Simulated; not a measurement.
# WF2: results and run times by method

WF2 has 3 atoms, and is taken here as neutral and with spin multiplicity 9, which need not be its ground state. A run at the CCSDT(Q)/def2-SVP level (60 basis functions) needed 91 s, on one NVIDIA H100 GPU and 2 threads of an AMD EPYC 7R13 (Zen 3). Every run below took under five minutes.

Neighbour distances: W–F 2.11 Å. Single points, run with an electronic-structure code. Settings: def2-SVP (60 functions); unrestricted; core potential.

| Method | Energy (hartree) | Correlation energy (hartree) | Wall time | Hardware | Notes |
| --- | --- | --- | --- | --- | --- |
| PBE | −265.93208 | – | 31 s | 1 thread, AMD EPYC 7R13 (Zen 3) |  |
| B97M-V | −266.02100 | – | 1.8 min | 1 thread, AMD EPYC 7R13 (Zen 3) |  |
| r²SCAN | −266.05947 | – | 72 s | 1 thread, AMD EPYC 7R13 (Zen 3) |  |
| HF | −264.79582 | – | 4.4 s | 1 thread, AMD EPYC 7R13 (Zen 3) |  |
| B3LYP | −266.10747 | – | 35 s | 1 thread, AMD EPYC 7R13 (Zen 3) |  |
| PBE0 | −265.90656 | – | 52 s | 1 thread, AMD EPYC 7R13 (Zen 3) |  |
| ωB97M-V | −265.95065 | – | 62 s | 1 thread, AMD EPYC 7R13 (Zen 3) |  |
| B2PLYP | −265.74260 | – | 22 s | 1 thread, AMD EPYC 7R13 (Zen 3) | 6 frozen orbitals |
| CCSD(T) | −265.16139 | −0.36557 | 66 s | 1 thread, AMD EPYC 7R13 (Zen 3) | 6 frozen orbitals |
| CCSDT(Q) | −265.16343 | −0.36759 | 91 s | 1 × NVIDIA H100 + 2 threads, AMD EPYC 7R13 (Zen 3) | 6 frozen orbitals |

No ratio to PBE is drawn for the higher levels, because of different hardware or searches for a lower state. CCSDT(Q) lies 2.04 millihartree below CCSD(T).

The CCSDT(Q) run was launched with `dft run in.yaml --threads 2 --pin off --events-out ev --progress --plain --max-ram 24576MiB --backend cuda --devices 0, --max-vram 18GiB`.

Times are wall-clock times, each measured once on a shared host, where other jobs can slow it. Other jobs may have used the GPU too. The times of the program are those of a development build of December 2026. Unless noted, its times include a search for a lower state from other starts. Results belong to these settings; their convergence is not shown here.
